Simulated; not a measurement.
Timings for GeSi15: PBEsol and HSE06

The system is a periodic cell of composition GeSi15. A run at the HSE06+SOC level (64 atoms, 1×1×1 k mesh) needed 7.6 min, on one NVIDIA H100 GPU and 2 threads of an AMD EPYC 7R13 (Zen 3). Every run below took under ten minutes.

Cell: 64 atoms, space group P1, edges of 10.892 Å, angles of 90°, 20.19 Å³ per atom. Single point with forces, populations and analysis of states, computed with an electronic-structure code. Settings: plane waves to 420 eV with fully relativistic PAW; a 1×1×1 k mesh; noncollinear spin. HSE06+SOC took 7.6 min on one NVIDIA H100 GPU and 2 threads of an AMD EPYC 7R13 (Zen 3). Result: gap 1.20 eV, largest force 0.105 eV/Å.

Starting cell: 64 atoms, space group P1, edges of 10.895 Å, angles of 90°, 20.21 Å³ per atom. Relaxation of the atoms and part of the cell, run with an electronic-structure code. Further output: populations. Settings: plane waves to 420 eV with PAW; a 1×1×1 shifted k mesh; no spin polarisation; symmetry off. PBEsol took 15 s on one NVIDIA H100 GPU and 2 threads of an AMD EPYC 7R13 (Zen 3). Result: relaxed volume 20.19 Å³/atom, gap 1.02 eV.

The HSE06+SOC run was launched with:
    dft run in.yaml --threads 2 --pin off --max-ram 30400MiB --runs-dir r --events-out ev --progress --plain --backend cuda --devices 0, --max-vram 18GiB

Each time is the wall time of a single run on a shared host, where other jobs can slow it. Other jobs may have used the GPU too. The times of the program are those of a development build of December 2026. With spin, its times can include a search for a lower state. Gaps are read on the k mesh, which can miss the band edges. Results belong to these settings; their convergence is not shown here.
